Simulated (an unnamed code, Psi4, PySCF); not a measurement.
# CH5P: results and run times by method

CH5P (SMILES C=[PH3]) has 7 atoms, and is taken here as neutral and with spin multiplicity 1.

Neighbour distances: C–P 1.69 Å, P–H 1.38 to 1.43 Å, C–H 1.09 Å. Single points, run with the unnamed code. Settings: STO-3G (19 functions). Each one ran with 1 thread of an Arm Neoverse V2.

| Method | Energy (hartree) | Correlation energy (hartree) | Wall time | Notes |
| --- | --- | --- | --- | --- |
| PBE | −377.72884 | – | 1.0 s |  |
| SVWN5 | −376.25409 | – | 0.66 s |  |
| r²SCAN | −377.92039 | – | 2.1 s |  |
| HF | −377.04100 | – | 0.10 s |  |
| B3LYP | −377.96754 | – | 1.1 s |  |
| HSE06 | −377.77644 | – | 1.2 s |  |
| PBE0 | −377.78617 | – | 0.98 s |  |
| B2PLYP | −377.71286 | – | 1.4 s | 6 frozen orbitals |
| MP2 | −377.13516 | −0.09416 | 0.10 s | 6 frozen orbitals |
| RPA@PBE | −377.24091 | −0.22010 | 1.5 s | 6 frozen orbitals |
| CCSD(T) | −377.17362 | −0.13262 | 0.14 s | 6 frozen orbitals |
| CCSDT | −377.17423 | −0.13323 | 0.26 s | 6 frozen orbitals |
| CCSDT(Q) | −377.17431 | −0.13331 | 0.42 s | 6 frozen orbitals |
| CCSDTQ | −377.17431 | −0.13331 | 4.2 s | 6 frozen orbitals |
| full CI | −377.17431 | – | 10 s | 6 frozen orbitals |

With matching settings and hardware, B2PLYP took about 1.4 times as long as PBE, RPA@PBE about 1.5 times and full CI about 10 times. No ratio to PBE is drawn for some of the others, because of different settings or a very short run. CCSDTQ lies 0.69 millihartree below CCSD(T).

The geometry is the same as above. Single points, computed with PySCF 2.14.0. Settings: STO-3G (19 functions).

| Method | Energy (hartree) | Correlation energy (hartree) | HOMO–LUMO gap (eV) | Dipole (D) | Hardware | Notes |
| --- | --- | --- | --- | --- | --- | --- |
| PBE | −377.72884 | – | 5.05 | 2.85 | 1 thread, Arm Neoverse V1 |  |
| r²SCAN | −377.92039 | – | 5.62 | 2.98 | 1 thread, Arm Neoverse V1 |  |
| B3LYP | −377.96754 | – | 6.91 | 3.05 | 1 thread, Arm Neoverse V1 |  |
| B2PLYP | −377.71286 | – | – | – | 1 thread, Arm Neoverse V1 | 6 frozen orbitals |
| MP2 | −377.13516 | −0.09416 | – | – | 1 thread, Arm Neoverse V2 | 6 frozen orbitals |
| CISD | −377.16335 | −0.12235 | – | – | 1 thread, Arm Neoverse V2 | 6 frozen orbitals |
| CCSD(T) | −377.17362 | −0.13262 | – | – | 1 thread, Arm Neoverse V2 | 6 frozen orbitals |
| CCSDTQ | −377.17431 | −0.13331 | – | – | 1 thread, Arm Neoverse V1 | 6 frozen orbitals |

CCSDTQ lies 0.69 millihartree below CCSD(T).

The geometry is the same as above. Single points, computed with Psi4 1.11. Each run used 1 thread of an Intel Xeon 6975P-C (Granite Rapids).

| Method | Basis | Energy (hartree) | Correlation energy (hartree) | HOMO–LUMO gap (eV) | Dipole (D) | Notes |
| --- | --- | --- | --- | --- | --- | --- |
| PBE | pcseg-1 (57 functions) | −382.12587 | – | 4.09 | 2.29 |  |
| B3LYP | 6-311G** (74 functions) | −382.41549 | – | 5.52 | 2.43 | also forces |
| MP2 | 6-31G (32 functions) | −381.44487 | −0.16263 | – | – | 6 frozen orbitals |

No ratio to PBE/pcseg-1 is drawn for B3LYP/6-311G** or MP2/6-31G, since the runs differ in settings.

The MP2/6-31G run was launched with `python ch5p_ase.py`.

Each time is the wall time of a single run on a shared host, where other jobs can slow it. The times of the unnamed code are those of a development build of December 2026. Unless noted, its times include a search for a lower state from other starts. Results belong to these settings; their convergence is not shown here.
